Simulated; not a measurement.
What LDA and CCSD(T) cost for CClFTeZn

CClFTeZn (SMILES F[C]1(Cl)[Zn][Te]1) has 5 atoms, and is taken here as neutral and with spin multiplicity 1. A run at the CCSD(T)/def2-TZVPP level (218 basis functions) took 56 s, on 4 threads of an AMD EPYC 9R45 (Zen 5).

Neighbour distances include: Zn–Te 2.47 Å, C–Te 2.36 Å, Zn–C 1.99 Å, C–Cl 1.75 Å. Single points, computed with an electronic-structure code. Settings: core potential. Each one ran with 4 threads of an AMD EPYC 9R45 (Zen 5).

Method     Basis                       Energy (hartree)  Correlation energy (hartree)  HOMO–LUMO gap (eV)  Dipole (D)  Wall time  Notes
LDA        def2-TZVPP (218 functions)  −2639.86516       –                             0.94                –           0.80 s
BLYP-D4    def2-TZVPP (218 functions)  −2645.61819       –                             0.89                –           1.2 s
B97M-V     def2-TZVPP (218 functions)  −2645.05768       –                             1.11                –           3.2 s
r²SCAN-D4  def2-TZVPP (218 functions)  −2645.58353       –                             1.17                3.35        2.2 s      also forces
BHLYP-D4   def2-TZVPP (218 functions)  −2645.41655       –                             3.97                –           1.4 s
HSE06-D4   def2-TZVPP (218 functions)  −2645.04177       –                             1.77                –           1.5 s
PBE0-D4    def2-TZVPP (218 functions)  −2645.05779       –                             2.51                –           1.3 s
B2PLYP     def2-TZVPP (218 functions)  −2644.90874       –                             –                   –           2.9 s      20 frozen orbitals
MP2        def2-QZVPP (366 functions)  −2643.46849       −1.81503                      –                   –           6.5 s      20 frozen orbitals
RPA@PBE    def2-TZVPP (218 functions)  −2643.62683       −2.13446                      –                   –           2.8 s      20 frozen orbitals
CCSD(T)    def2-TZVPP (218 functions)  −2643.15140       −1.55971                      –                   –           56 s       20 frozen orbitals

At the same numerical settings on the same kind of machine, B2PLYP/def2-TZVPP took about 2.3 times as long as BLYP-D4/def2-TZVPP, RPA@PBE/def2-TZVPP about 2.2 times and CCSD(T)/def2-TZVPP about 44 times. No ratio to BLYP-D4/def2-TZVPP is drawn for r²SCAN-D4/def2-TZVPP or MP2/def2-QZVPP, since the runs differ in settings.

The CCSD(T)/def2-TZVPP run was launched with:
    dft run in.yaml --threads 4 --pin off --events-out ev --progress --plain --max-ram 10444MiB

Each time is the wall time of a single run on a shared host, where other jobs can slow it. The times of the program are those of a development build of December 2026. Unless noted, its times include a search for a lower state from other starts. The results hold for the settings shown, and need not be converged.
